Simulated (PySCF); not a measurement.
The cost of calculations on NdHO2

NdHO2 has 4 atoms, and is taken here as neutral and with spin multiplicity 1. A run at the ωB97X level (66 basis functions) finished in 2.4 s in PySCF, on 2 threads of an Arm Neoverse V1, building on an earlier run. Every run below took under ten seconds.

Neighbour distances: Nd–O 1.86 to 2.12 Å, O–H 0.96 Å. Single points with forces, computed with PySCF 2.14.0. Settings: Nd lcecp-1-SVP with ECP49, O def2-SVP, H def2-SVP (66 functions); density fitting; 3 f electrons in the core, outside the multiplicity; started from an earlier run. Hardware for each run: 2 threads of an Arm Neoverse V1.

Method  Energy (hartree)  HOMO–LUMO gap (eV)  Dipole (D)  Wall time
TPSS    −184.96003        2.79                5.49        3.0 s
ωB97X   −184.88396        8.52                6.27        2.4 s

No ratio is drawn from the two times, because of a start from an earlier run.

The ωB97X run was launched with:
    OMP_NUM_THREADS=2 python run.py

Times are wall-clock times, each measured once on a shared host, where other jobs can slow it. Results belong to these settings; their convergence is not shown here.
